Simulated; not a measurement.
# CH4SeSi: results and run times by method

CH4SeSi has 7 atoms, and is taken here as neutral and with spin multiplicity 1. A geometry optimisation at the PBE0-D4/def2-TZVP level (140 basis functions) took 73 s, on 2 threads of an Arm Neoverse V2. Every run below took under five minutes.

Neighbour distances at the start include: Si–Se 2.29 Å, C–Se 1.87 Å, Se–H 1.49 Å, Si–H 1.55 Å. Geometry optimisation, run with an electronic-structure code. Settings: def2-TZVP (140 functions). PBE0-D4 took 73 s on 2 threads of an Arm Neoverse V2. Result: energy −2731.07836 hartree, dipole 2.40 D.

Neighbour distances at the start include: Si–Se 2.25 Å, C–Se 1.70 Å, Se–H 1.51 Å, Si–H 1.42 Å. Geometry optimisation, computed with an electronic-structure code. Settings: def2-SVP (84 functions). PBE-D4 took 15 s on 2 threads of an Arm Neoverse V2. Result: energy −2730.43490 hartree, dipole 1.12 D.

The PBE0-D4/def2-TZVP run was launched with `dft run in.yaml --threads 2 --pin off --events-out ev --progress --plain --max-ram 4352MiB`.

Times are wall-clock times, each measured once on a shared host, where other jobs can slow it. The program was a development build of December 2026, and later builds may differ in speed. Unless noted, its times include a search for a lower state from other starts. Results belong to these settings; their convergence is not shown here.
